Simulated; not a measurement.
# Timings for CH5O2: PBE, CCSD(T) and more

CH5O2 has 8 atoms, and is taken here with a charge of +1 and with spin multiplicity 1. A run at the CCSD(T)/def2-TZVPP level (163 basis functions) needed 25 s, on 2 threads of an Arm Neoverse V1. Every run below took under a minute.

Neighbour distances: C–O 1.22 Å, O–H 0.97 to 1.13 Å, C–H 1.09 to 1.10 Å. No bond of normal length joins H2O and CH3O, which come within 1.28 Å. Single points, run with an electronic-structure code. Settings: def2-TZVPP (163 functions). Hardware for each run: 2 threads of an Arm Neoverse V1.

| Method | Energy (hartree) | Correlation energy (hartree) | HOMO–LUMO gap (eV) | Wall time | Notes |
| --- | --- | --- | --- | --- | --- |
| PBE-D4 | −191.13791 | – | – | 1.5 s |  |
| r²SCAN-D4 | −191.24775 | – | – | 2.3 s |  |
| B3LYP-D4 | −191.35906 | – | – | 1.5 s |  |
| PBE0-D4 | −191.13984 | – | 7.49 | 1.6 s |  |
| ωB97M-V | −191.27441 | – | – | 4.9 s |  |
| CCSD(T) | −191.00939 | −0.69523 | – | 25 s | 3 frozen orbitals |

At the same numerical settings on the same kind of machine, r²SCAN-D4 took about 1.5 times as long as PBE-D4, ωB97M-V about 3.2 times and CCSD(T) about 16 times.

The CCSD(T) run was launched with `dft run in.yaml --threads 2 --pin off --events-out ev --progress --plain --max-ram 5222MiB`.

Times are wall-clock times, each measured once on a host shared with other jobs, which makes it rough. The times of the program are those of a development build of December 2026. Unless noted, its times include a search for a lower state from other starts. Results belong to these settings; their convergence is not shown here.
